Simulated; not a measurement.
# What PBE and PBE0 cost for CH3Cl3Ge

CH3Cl3Ge has 8 atoms, and is taken here as neutral and with spin multiplicity 3, which need not be its ground state. A run at the PBE0-D4/def2-TZVP level (208 basis functions) needed 38 s, on 4 threads of an Intel Xeon at 2.7 GHz. Every run below took under a minute.

Neighbour distances: Ge–Cl 2.15 Å, Ge–C 1.93 Å, C–H 1.10 Å. Single points, run with an electronic-structure code. Settings: def2-TZVP (208 functions); unrestricted; no search from other starts. Each run used 4 threads of an Intel Xeon at 2.7 GHz.

| Method | Energy (hartree) | Wall time | Notes |
| --- | --- | --- | --- |
| PBE-D4 | −3496.59549 | 10 s | started from an earlier run |
| r²SCAN-D4 | −3497.38995 | 30 s | started from an earlier run |
| PBE0-D4 | −3496.74218 | 38 s |  |

No ratio to PBE-D4 is drawn for r²SCAN-D4 or PBE0-D4, because of different settings or a start from an earlier run.

The PBE0-D4 run was launched with `dft run in.yaml --threads 4 --pin off --events-out ev --progress --plain --max-ram 4787MiB`.

Each time is the wall time of a single run on a host shared with other jobs, which makes it rough. The program was a development build of December 2026, and later builds may differ in speed. The results hold for the settings shown, and need not be converged.
